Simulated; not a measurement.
# The cost of calculations on Tl2F3

The system is a crystal of composition Tl2F3. A run at the r²SCAN level (10 atoms, 8×8×4 k mesh) took 6.5 min, on 1 thread of an Intel Xeon 6975P-C (Granite Rapids).

Cell: 10 atoms, space group Cc, edges of 4.768, 4.768 and 9.536 Å, angles of 90.9°, 90.9° and 89.1°, 21.67 Å³ per atom. Single points with forces, stress, bands on a path, DOS, Bader charges and populations, computed with an electronic-structure code. Settings: an 8×8×4 k mesh; no spin polarisation. Each run used 1 thread of an Intel Xeon 6975P-C (Granite Rapids).

| Method | Basis | Gap (eV) | Pressure (GPa) | Largest force (eV/Å) | Wall time | Notes |
| --- | --- | --- | --- | --- | --- | --- |
| PBE | PAW, 420 eV | none | 0.0 | 0.009 | 4.0 min |  |
| r²SCAN | PAW, 500 eV | none | −2.6 | 0.125 | 6.5 min | also fields on a grid |

No ratio is drawn from the two times, since the runs differ in settings.

The r²SCAN run was launched with `dft run input.yaml --threads 1 --pin off --max-ram 2560MiB --backend cpu --events-out ev --progress --plain --runs-dir out`.

Times are wall-clock times, each measured once on a shared host, where other jobs can slow it. The times of the program are those of a development build of December 2026. Results belong to these settings; their convergence is not shown here.
